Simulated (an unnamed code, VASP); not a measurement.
What HSE06 cost for Mg9Cd7O16

The system is a periodic cell of composition Mg9Cd7O16. A run at the HSE06 level (64 atoms, 1×1×1 k mesh) needed 8.1 min in VASP, on one NVIDIA H100 GPU and 4 MPI ranks on an AMD EPYC 7R13 (Zen 3).

Cell: 64 atoms, space group P1, edges of 8.918 Å, angles of 90°, 11.08 Å³ per atom. Single point with forces and stress, computed with VASP 6.6.1. Settings: plane waves to 520 eV with PAW (Cd, Mg, O); a 1×1×1 k mesh; no spin polarisation. HSE06 (PRECFOCK = Fast) took 8.1 min on one NVIDIA H100 GPU and 4 MPI ranks on an AMD EPYC 7R13 (Zen 3). Result: gap 2.16 eV, pressure 0.5 GPa, largest force 0.196 eV/Å.

The time of HSE06 includes a first step with PBE, which took 1.9 min.

Starting cell: 64 atoms, space group P1, edges of 8.848 Å, angles of 90°, 10.82 Å³ per atom. Relaxation of the atoms and part of the cell, computed with the unnamed code. Further output: populations. Settings: plane waves to 420 eV with PAW; a 1×1×1 shifted k mesh; no spin polarisation; symmetry off; PBEsol. Result: relaxed volume 11.08 Å³/atom, gap 2.04 eV.

Each step of the HSE06 run was launched with:
    mpirun -np 4 vasp_gam > vasp.out

Times are wall-clock times, each measured once on a shared host, where other jobs can slow it. Other jobs may have used the GPU too. Gaps are read on the k mesh, which can miss the band edges. The 1×1×1 mesh is coarse, and a denser one would cost more. The results hold for the settings shown, and need not be converged.
